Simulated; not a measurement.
# The cost of calculations on CH8Al2Si

CH8Al2Si has 12 atoms, and is taken here as neutral and with spin multiplicity 1. A run at the r²SCAN-D4/def2-SVP level (108 basis functions) needed 1.4 s, on 2 threads of an Intel Xeon 6975P-C (Granite Rapids). Every run below took under ten seconds.

Neighbour distances include: Al–Si 2.45 to 2.47 Å, Al–Al 2.92 Å, Al–C 1.99 Å, Si–H 1.51 Å. Single points, run with an electronic-structure code. Each run used 2 threads of an Intel Xeon 6975P-C (Granite Rapids).

| Method | Basis | Energy (hartree) | HOMO–LUMO gap (eV) | Wall time | Notes |
| --- | --- | --- | --- | --- | --- |
| r²SCAN-D4 | def2-SVP (108 functions) | −816.78998 | 1.34 | 1.4 s | no search from other starts |
| HF | STO-3G (40 functions) | −805.55521 | – | 0.20 s |  |

No ratio is drawn from the two times, since the runs differ in settings.

The r²SCAN-D4/def2-SVP run was launched with `dft run input.yaml --threads 2 --pin off --max-ram 4350MiB --events-out events.jsonl --progress --plain --runs-dir runs`.

Each time is the wall time of a single run on a shared host, where other jobs can slow it. The times of the program are those of a development build of December 2026. Unless noted, its times include a search for a lower state from other starts. The results hold for the settings shown, and need not be converged.
